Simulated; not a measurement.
What PBE and RPA@PBE cost for Rb2F3

Rb2F3 has 5 atoms, and is taken here with a charge of −1 and with spin multiplicity 5, which need not be its ground state. A run at the RPA@PBE/def2-TZVPD level (186 basis functions) finished in 44 s, on 2 threads of an Arm Neoverse V2, building on an earlier run.

Neighbour distances: Rb–Rb 5.08 Å, Rb–F 2.72 to 2.73 Å. No bond of normal length joins Rb2F2 and F, which come within 6.24 Å. Single points, computed with an electronic-structure code. Settings: unrestricted; no search from other starts. Each one ran with 2 threads of an Arm Neoverse V2.

Method        Basis                       Energy (hartree)  Correlation energy (hartree)  Wall time  Notes
LDA           def2-TZVPD (186 functions)  −345.65976        –                             10 s       core potential; started from an earlier run
PBE-D4        def2-TZVPD (186 functions)  −347.49332        –                             28 s       core potential; started from an earlier run
r²SCAN-D4     def2-TZVPD (186 functions)  −347.67233        –                             72 s       core potential; started from an earlier run
HF            STO-3G (59 functions)       −6108.95637       –                             1.4 s
B3LYP-D4      def2-TZVPD (186 functions)  −347.79557        –                             23 s       core potential; started from an earlier run
CAM-B3LYP-D4  def2-TZVPD (186 functions)  −347.64912        –                             26 s       core potential; started from an earlier run
PBE0-D4       def2-TZVPD (186 functions)  −347.47311        –                             29 s       core potential; started from an earlier run
RPA@PBE       def2-TZVPD (186 functions)  −347.36163        −1.52313                      44 s       3 frozen orbitals; core potential; started from an earlier run

No ratio to PBE-D4/def2-TZVPD is drawn for the higher levels, because of a start from an earlier run. The highest filled level lies above zero in at least one run, where the extra charge is then held only by the finite basis.

The RPA@PBE/def2-TZVPD run was launched with:
    dft run in.yaml --threads 2 --pin off --events-out ev --progress --plain --max-ram 4352MiB

Each time is the wall time of a single run on a shared host, where other jobs can slow it. The times of the program are those of a development build of December 2026. The results hold for the settings shown, and need not be converged.
